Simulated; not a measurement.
# C4H9BOS at 2 levels of theory: results, times and hardware

C4H9BOS (SMILES CCB1OCCS1) has 16 atoms, and is taken here as neutral and with spin multiplicity 3, which need not be its ground state. A run at the PBE0/def2-SVPD level (222 basis functions) needed 20 s, on 4 threads of an Arm Neoverse V2. Every run below took under a minute.

Neighbour distances include: C–S 1.85 Å, B–S 1.83 Å, C–O 1.43 Å, B–O 1.37 Å. Single point, computed with an electronic-structure code. Settings: def2-SVPD (222 functions); unrestricted. PBE0 took 20 s on 4 threads of an Arm Neoverse V2. Result: energy −655.26349 hartree.

Another geometry was used too. Neighbour distances include: C–S 1.83 Å, B–S 1.82 Å, C–O 1.41 Å, B–O 1.34 Å. Single point, computed with an electronic-structure code. Settings: def2-SVP (147 functions); unrestricted; no search from other starts. r²SCAN-D4 took 3.9 s on 4 threads of an Arm Neoverse V2. Result: energy −655.50188 hartree.

The PBE0/def2-SVPD run was launched with `dft run input.yaml --threads 4 --pin off --max-ram 7830MiB --events-out events.jsonl --progress --plain --runs-dir runs`.

Each time is the wall time of a single run on a shared host, where other jobs can slow it. The times of the program are those of a development build of December 2026. Unless noted, its times include a search for a lower state from other starts. Results belong to these settings; their convergence is not shown here.
